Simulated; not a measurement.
# Timings for C2H5F3GeO: HF and r²SCAN

C2H5F3GeO (SMILES C[CH](O)[Ge]([F])([F])[F]) has 12 atoms, and is taken here as neutral and with spin multiplicity 1. A run at the r²SCAN-D4/def2-SVP level (141 basis functions) needed 2.4 s, on 2 threads of an Intel Xeon Platinum 8375C (Ice Lake). Every run below took under ten seconds.

Neighbour distances include: Ge–F 1.77 to 1.79 Å, Ge–C 2.19 Å, C–O 1.35 Å, C–C 1.51 Å. Single points, run with an electronic-structure code. Each run used 2 threads of an Intel Xeon Platinum 8375C (Ice Lake).
- r²SCAN-D4 (def2-SVP, 141 functions; no search from other starts): 2.4 s; energy −2530.24960 hartree, HOMO–LUMO gap 4.84 eV
- HF (STO-3G, 53 functions): 0.46 s; energy −2497.42082 hartree

No cost ratio is given, since the runs differ in settings.

The r²SCAN-D4/def2-SVP run was launched with `dft run input.yaml --threads 2 --pin off --max-ram 6090MiB --events-out events.jsonl --progress --plain --runs-dir runs`.

Times are wall-clock times, each measured once on a shared host, where other jobs can slow it. The program was a development build of December 2026, and later builds may differ in speed. Unless noted, its times include a search for a lower state from other starts. Results belong to these settings; their convergence is not shown here.
